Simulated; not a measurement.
The cost of calculations on C4H2F2Se

C4H2F2Se (SMILES Fc1cc[se]c1F) has 9 atoms, and is taken here as neutral and with spin multiplicity 1. A run at the CCSD(T)/def2-SVP level (126 basis functions) needed 17 s, on 2 threads of an Intel Xeon 6975P-C (Granite Rapids).

Neighbour distances: C–Se 1.87 to 1.88 Å, C–F 1.32 to 1.33 Å, C–C 1.37 to 1.43 Å, C–H 1.09 Å. Single points, run with an electronic-structure code. Each run used 2 threads of an Intel Xeon 6975P-C (Granite Rapids).

Method   Basis                       Energy (hartree)  Correlation energy (hartree)  Wall time  Notes
MP2      def2-TZVPP (262 functions)  −2752.82552       −1.38825                      7.2 s      15 frozen orbitals
CCSD(T)  def2-SVP (126 functions)    −2751.88728       −1.17341                      17 s       15 frozen orbitals

No ratio is drawn from the two times, since the runs differ in settings.

Another geometry was used too. Neighbour distances: C–Se 1.86 Å, C–F 1.33 to 1.34 Å, C–C 1.35 to 1.42 Å, C–H 1.07 to 1.08 Å. Single point, computed with an electronic-structure code. Settings: def2-SVP (126 functions); no search from other starts. r²SCAN-D4 took 1.3 s on 2 threads of an Intel Xeon 6975P-C (Granite Rapids). Result: energy −2754.08155 hartree, HOMO–LUMO gap 4.44 eV.

The CCSD(T)/def2-SVP run was launched with:
    dft run input.yaml --threads 2 --pin off --max-ram 5220MiB --events-out events.jsonl --progress --plain --runs-dir runs

Each time is the wall time of a single run on a shared host, where other jobs can slow it. The times of the program are those of a development build of December 2026. Unless noted, its times include a search for a lower state from other starts. Results belong to these settings; their convergence is not shown here.
